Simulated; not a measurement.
# C2H7GaO3 at 2 levels of theory: results, times and hardware

C2H7GaO3 has 13 atoms, and is taken here with a charge of −1 and with spin multiplicity 2. A run at the PBE0-D3(BJ)/def2-SVPD level (203 basis functions) finished in 14 s, on 4 threads of an Intel Xeon Platinum 8259CL (Cascade Lake). Every run below took under a minute.

Neighbour distances: Ga–O 1.77 to 1.78 Å, C–O 1.41 Å, O–H 0.96 Å, C–H 1.09 to 1.10 Å. Single point with forces, computed with an electronic-structure code. Settings: STO-3G (50 functions); unrestricted; density fitting. r²SCAN0 took 7.5 s on 4 threads of an Intel Xeon Platinum 8259CL (Cascade Lake). Result: energy −2204.05181 hartree.

⟨S²⟩ of the unrestricted determinant reaches 1.05, against 0.75 for a pure spin state.

Another geometry was used too. Neighbour distances: Ga–O 1.69 to 1.81 Å, C–O 1.39 to 1.49 Å, O–H 0.84 Å, C–H 0.95 to 1.32 Å. The geometry need not be a minimum. Single point with forces, run with an electronic-structure code. Settings: def2-SVPD (203 functions); unrestricted. PBE0-D3(BJ) took 14 s on 4 threads of an Intel Xeon Platinum 8259CL (Cascade Lake). Result: energy −2229.86333 hartree.

The PBE0-D3(BJ)/def2-SVPD run was launched with `dft run in.yaml --threads 4 --pin off --events-out ev --progress --plain --max-ram 11315MiB`.

Each time is the wall time of a single run on a host shared with other jobs, which makes it rough. The program was a development build of December 2026, and later builds may differ in speed. Unless noted, its times include a search for a lower state from other starts. Results belong to these settings; their convergence is not shown here.
